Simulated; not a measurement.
# La3GaP4 at 2 levels of theory: results, times and hardware

The system is a crystal of composition La3GaP4. A run at the r²SCAN level (8 atoms, 4×4×4 k mesh) needed 13 s, on 2 threads of an Arm Neoverse V1. Every run below took under a minute.

Cell: 8 atoms, space group Pm-3m, edges of 5.969 Å, angles of 90°, 26.58 Å³ per atom. Single points with forces, stress and bands on a path, computed with an electronic-structure code. Settings: a 4×4×4 k mesh; no spin polarisation. Each one ran with 2 threads of an Arm Neoverse V1.
- PBE (plane waves to 420 eV with PAW): 5.5 s; no gap, pressure −0.2 GPa
- r²SCAN (plane waves to 500 eV with PAW): 13 s; no gap, pressure 0.0 GPa

No cost ratio is given, since the runs differ in settings.

The r²SCAN run was launched with `dft run input.yaml --threads 2 --pin off --max-ram 3686MiB --backend cpu --events-out ev --progress --plain --runs-dir out`.

Each time is the wall time of a single run on a host shared with other jobs, which makes it rough. The times of the program are those of a development build of December 2026. The results hold for the settings shown, and need not be converged.
